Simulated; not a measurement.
AlSiNH4ClF at 2 levels of theory: results, times and hardware

AlSiNH4ClF has 9 atoms, and is taken here as neutral and with spin multiplicity 1. A run at the r²SCAN-D4/def2-SVP level (102 basis functions) took 1.6 s, on 2 threads of an Intel Xeon Platinum 8259CL (Cascade Lake). Every run below took under ten seconds.

Neighbour distances include: Si–Cl 2.13 Å, Al–Cl 2.25 Å, Al–Si 2.82 Å, Al–F 1.65 Å. Single points, run with an electronic-structure code. Each one ran with 2 threads of an Intel Xeon Platinum 8259CL (Cascade Lake).

Method     Basis                     Energy (hartree)  Wall time  Notes
r²SCAN-D4  def2-SVP (102 functions)  −1148.71006       1.6 s      no search from other starts
HF         STO-3G (41 functions)     −1133.45536       0.26 s

No cost ratio is given, since the runs differ in settings.

The r²SCAN-D4/def2-SVP run was launched with:
    dft run input.yaml --threads 2 --pin off --max-ram 4350MiB --events-out events.jsonl --progress --plain --runs-dir runs

Each time is the wall time of a single run on a host shared with other jobs, which makes it rough. The program was a development build of December 2026, and later builds may differ in speed. Unless noted, its times include a search for a lower state from other starts. Results belong to these settings; their convergence is not shown here.
